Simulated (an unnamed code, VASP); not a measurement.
# How long does HSE06 take for Nb2AlC?

The system is a crystal of composition Nb2AlC. A run at the HSE06 level (8 atoms, 6×6×2 k mesh) finished in 2.0 min in the unnamed code, on one NVIDIA H100 GPU and 2 threads of an AMD EPYC 7R13 (Zen 3).

Cell: 8 atoms, space group P6_3/mmc, edges of 3.123, 3.123 and 13.938 Å, angles of 90°, 90° and 120°, 14.71 Å³ per atom. Single points with forces and stress, run with the unnamed code. Settings: a 6×6×2 k mesh; no spin polarisation.
- PBE (plane waves to 420 eV with PAW): 0.85 s on 4 threads of an Arm Neoverse V2; no gap, pressure −1.3 GPa, largest force 0.051 eV/Å
- r²SCAN (plane waves to 500 eV with PAW): 3.0 s on 4 threads of an Intel Xeon Platinum 8488C (Sapphire Rapids); no gap, pressure −2.6 GPa, largest force 0.001 eV/Å
- HSE06 (plane waves to 420 eV with PAW; also bands on a path): 2.0 min on one NVIDIA H100 GPU and 2 threads of an AMD EPYC 7R13 (Zen 3); no gap, pressure −5.8 GPa, largest force 0.327 eV/Å
- PBE0 (plane waves to 420 eV with PAW): 66 s on one NVIDIA H100 GPU and 2 threads of an AMD EPYC 7R13 (Zen 3); no gap, pressure −6.0 GPa, largest force 0.277 eV/Å

No ratio to PBE is drawn for r²SCAN, HSE06 or PBE0, since the runs differ in hardware and settings.

The starting cell is the same as above. Relaxations of cell and atoms, computed with VASP 6.6.1. Settings: plane waves to 600 eV with PAW (Al, C, Nb_sv); no spin polarisation.
- PBEsol (18×18×4 mesh): relaxed volume 14.32 Å³/atom, no gap
- r²SCAN (8×8×2 mesh): relaxed volume 14.54 Å³/atom, no gap

r²SCAN includes a first step with PBE.

Each step of the r²SCAN (VASP) run was launched with `mpirun -np 1 vasp_std > vasp.out`.

Times are wall-clock times, each measured once on a shared host, where other jobs can slow it. Other jobs may have used the GPU too. The unnamed code was a development build of December 2026, and later builds may differ in speed. Results belong to these settings; their convergence is not shown here.
